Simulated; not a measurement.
# CH10Ge2SSi at 3 levels of theory: results, times and hardware

CH10Ge2SSi (SMILES [SiH3][CH2][GeH2][S][GeH3]) has 15 atoms, and is taken here as neutral and with spin multiplicity 1. A run at the CCSD(T)/def2-SVP level (164 basis functions) took 54 s, on 4 threads of an Arm Neoverse V1. Every run below took under a minute.

Neighbour distances include: Ge–S 2.23 to 2.24 Å, Ge–C 1.95 Å, Si–C 1.89 Å, Ge–H 1.53 to 1.54 Å. Single points, computed with an electronic-structure code. Each run used 4 threads of an Arm Neoverse V1.

| Method | Basis | Energy (hartree) | Correlation energy (hartree) | Wall time | Notes |
| --- | --- | --- | --- | --- | --- |
| MP2 | def2-TZVPP (351 functions) | −4881.98153 | −1.00923 | 14 s | 29 frozen orbitals |
| CCSD(T) | def2-SVP (164 functions) | −4881.09351 | −0.93611 | 54 s | 29 frozen orbitals |

No cost ratio is given, since the runs differ in settings.

Another geometry was used too. Neighbour distances include: Ge–S 2.19 to 2.22 Å, Ge–C 1.98 Å, Si–C 1.90 Å, Ge–H 1.50 to 1.52 Å. Single point, computed with an electronic-structure code. Settings: def2-SVP (164 functions); no search from other starts. r²SCAN-D4 took 2.8 s on 4 threads of an Arm Neoverse V1. Result: energy −4884.99074 hartree.

The CCSD(T)/def2-SVP run was launched with `dft run input.yaml --threads 4 --pin off --max-ram 7830MiB --events-out events.jsonl --progress --plain --runs-dir runs`.

Each time is the wall time of a single run on a host shared with other jobs, which makes it rough. The program was a development build of December 2026, and later builds may differ in speed. Unless noted, its times include a search for a lower state from other starts. The results hold for the settings shown, and need not be converged.
